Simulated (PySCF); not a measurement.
# C6H7N: results and run times by method

C6H7N (SMILES C=C1CC1(C)C#N) has 14 atoms, and is taken here as neutral and with spin multiplicity 1. An NMR calculation at the PBE0/6-311+G(2d,p) level (231 basis functions) finished in 31 s in PySCF, on 1 thread of an Arm Neoverse V2. Every run below took under a minute.

Neighbour distances: C–N 1.15 Å, C–C 1.31 to 1.53 Å, C–H 1.08 to 1.09 Å. NMR calculations, run with PySCF 2.14.0 (with in-house routines). Settings: density fitting. Each one ran with 1 thread of an Arm Neoverse V2.

| Method | Basis | Mean C shielding (ppm) | Mean H shielding (ppm) | HOMO–LUMO gap (eV) | Wall time | Notes |
| --- | --- | --- | --- | --- | --- | --- |
| revPBE | pcSseg-1 (154 functions) | 111.5 | 29.00 | 5.52 | 21 s |  |
| PBE0 | 6-311+G(2d,p) (231 functions) | 116.7 | 29.04 | 7.51 | 31 s | continuum solvent, tetrahydrofuran; also field gradients |

No cost ratio is given, since the runs differ in settings.

Times are wall-clock times, each measured once on a shared host, where other jobs can slow it. The results hold for the settings shown, and need not be converged.
